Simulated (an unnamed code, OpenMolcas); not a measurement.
# MgH2O2 at 5 levels of theory: results, times and hardware

MgH2O2 has 5 atoms, and is taken here as neutral and with spin multiplicity 3, which need not be its ground state.

Neighbour distances: Mg–O 1.77 Å, O–H 0.95 Å. Single points, run with the unnamed code. Settings: unrestricted; no search from other starts. Each run used 4 threads of an Arm Neoverse V2.
- PBE-D4 (def2-TZVP, 106 functions; started from an earlier run): 1.6 s; energy −351.43093 hartree
- r²SCAN-D4 (def2-TZVP, 106 functions; started from an earlier run): 4.1 s; energy −351.60655 hartree
- HSE06 (6-31G*, 50 functions): 0.90 s; energy −351.31332 hartree
- PBE0-D4 (def2-TZVP, 106 functions): 2.4 s; energy −351.42621 hartree

No ratio to PBE-D4/def2-TZVP is drawn for r²SCAN-D4/def2-TZVP, HSE06/6-31G* or PBE0-D4/def2-TZVP, because of different settings or a start from an earlier run.

Another geometry was used too. Neighbour distances: Mg–O 1.72 Å, O–H 0.95 Å. Single point, run with OpenMolcas 26.06. Settings: ANO-L-VDZP (56 functions); restricted open-shell; CCSD(T) (3 frozen orbitals). Result: energy −350.88666 hartree.

The CCSD(T)/ANO-L-VDZP run was launched with `pymolcas job.input > job.log`.

Each time is the wall time of a single run on a host shared with other jobs, which makes it rough. The times of the unnamed code are those of a development build of December 2026. The results hold for the settings shown, and need not be converged.
